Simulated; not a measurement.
Timings for VAl47N48: PBE and r²SCAN

The system is a supercell of composition VAl47N48 with a charge of +1 per cell. A run at the r²SCAN level (96 atoms, 1×1×1 shifted k mesh) took 4.8 s, on one NVIDIA H100 GPU and 4 threads of an AMD EPYC 7R13 (Zen 3). Every run below took under a minute.

Cell: 96 atoms, edges of 10.843, 10.843 and 10.036 Å, angles of 90°, 90° and 120°, 10.65 Å³ per atom. Single points with forces, computed with an electronic-structure code. Settings: spin-polarised; total moment held. Each run used one NVIDIA H100 GPU and 4 threads of an AMD EPYC 7R13 (Zen 3).

Method  Basis        k mesh         Gap (eV)  Largest force (eV/Å)  Net moment (μB)  Wall time  Notes
PBE     PAW, 420 eV  2×2×2 shifted  0.16      0.020                 1.00             27 s       started from an earlier run; also populations, field gradients and analysis of states
r²SCAN  PAW, 500 eV  1×1×1 shifted  0.69      0.060                 1.00             4.8 s

No cost ratio is given, since the runs differ in settings.

Times are wall-clock times, each measured once on a host shared with other jobs, which makes it rough. Other jobs may have used the GPU too. The program was a development build of December 2026, and later builds may differ in speed. With spin, its times can include a search for a lower state. Gaps lie between the cell's highest filled and lowest empty level on the k mesh. The results hold for the settings shown, and need not be converged.
